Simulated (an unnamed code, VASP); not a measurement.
Zn7S8: results and run times by method

The system is a supercell of composition Zn7S8 with a charge of −1 per cell. A relaxation of the atoms at the HSE06 level (15 atoms, 2×2×2 k mesh) took 12 min in the unnamed code, on 8 threads of an Intel Xeon Platinum 8259CL (Cascade Lake).

Starting cell: 15 atoms, edges of 7.672 Å, angles of 60°, 21.28 Å³ per atom. Relaxation of the atoms, run with the unnamed code. Further output: populations and fields on a grid. Settings: plane waves to 420 eV with PAW; a 2×2×2 k mesh; spin-polarised. HSE06 took 12 min on 8 threads of an Intel Xeon Platinum 8259CL (Cascade Lake). Result: gap 0.19 eV, net moment 1.00 μB.

Another structure of this composition, at the start: 15 atoms, edges of 6.305, 7.688 and 7.688 Å, angles of 120°, 90° and 90°, 21.52 Å³ per atom. Relaxation of the atoms, run with VASP 6.6.1. Further output: populations. Settings: plane waves to 520 eV with PAW (S, Zn); a 2×2×2 k mesh; spin-polarised; PBE. Result: no gap, net moment 0.25 μB.

The HSE06 run was launched with:
    dft run input.yaml --threads 8 --pin off --max-ram 20480MiB --backend cpu --events-out ev --progress --plain --runs-dir out

Times are wall-clock times, each measured once on a host shared with other jobs, which makes it rough. The unnamed code was a development build of December 2026, and later builds may differ in speed. With spin, its times can include a search for a lower state. Gaps lie between the cell's highest filled and lowest empty level on the k mesh. The 2×2×2 mesh is coarse, and a denser one would cost more. Some runs may not have reached the lowest state. Results belong to these settings; their convergence is not shown here.
